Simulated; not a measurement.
C6H4N2S: results and run times by method

C6H4N2S (SMILES C#CC(=S)n1ccnc1) has 13 atoms, and is taken here as neutral and with spin multiplicity 1. A run at the r²SCAN-D4/def2-SVP level (150 basis functions) finished in 2.5 s, on 4 threads of an Arm Neoverse V2. Every run below took under ten seconds.

Neighbour distances: C–S 1.64 Å, C–N 1.29 to 1.38 Å, C–C 1.20 to 1.41 Å, C–H 1.05 to 1.07 Å. Single points, run with an electronic-structure code. Each run used 4 threads of an Arm Neoverse V2.

Method     Basis                     Energy (hartree)  Wall time  Notes
r²SCAN-D4  def2-SVP (150 functions)  −738.05138        2.5 s      no search from other starts
HF         STO-3G (53 functions)     −727.25619        0.31 s

No ratio is drawn from the two times, since the runs differ in settings.

The r²SCAN-D4/def2-SVP run was launched with:
    dft run input.yaml --threads 4 --pin off --max-ram 7830MiB --events-out events.jsonl --progress --plain --runs-dir runs

Each time is the wall time of a single run on a shared host, where other jobs can slow it. The program was a development build of December 2026, and later builds may differ in speed. Unless noted, its times include a search for a lower state from other starts. Results belong to these settings; their convergence is not shown here.
